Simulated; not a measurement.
# How long does r²SCAN take for C2H3AlGe?

C2H3AlGe (SMILES [AlH2][C]1=[Ge]=[CH]1) has 7 atoms, and is taken here as neutral and with spin multiplicity 1. A run at the r²SCAN-D4/def2-SVP level (93 basis functions) needed 1.3 s, on 2 threads of an Arm Neoverse V2. Every run below took under ten seconds.

Neighbour distances include: Ge–C 1.92 to 2.00 Å, Al–C 1.96 Å, C–C 1.35 Å, Al–H 1.55 to 1.56 Å. Single points, computed with an electronic-structure code. Hardware for each run: 2 threads of an Arm Neoverse V2.

| Method | Basis | Energy (hartree) | Wall time | Notes |
| --- | --- | --- | --- | --- |
| r²SCAN-D4 | def2-SVP (93 functions) | −2396.88372 | 1.3 s | no search from other starts |
| HF | STO-3G (40 functions) | −2367.21460 | 0.14 s |  |

No cost ratio is given, since the runs differ in settings.

The r²SCAN-D4/def2-SVP run was launched with `dft run input.yaml --threads 2 --pin off --max-ram 4350MiB --events-out events.jsonl --progress --plain --runs-dir runs`.

Each time is the wall time of a single run on a host shared with other jobs, which makes it rough. The program was a development build of December 2026, and later builds may differ in speed. Unless noted, its times include a search for a lower state from other starts. The results hold for the settings shown, and need not be converged.
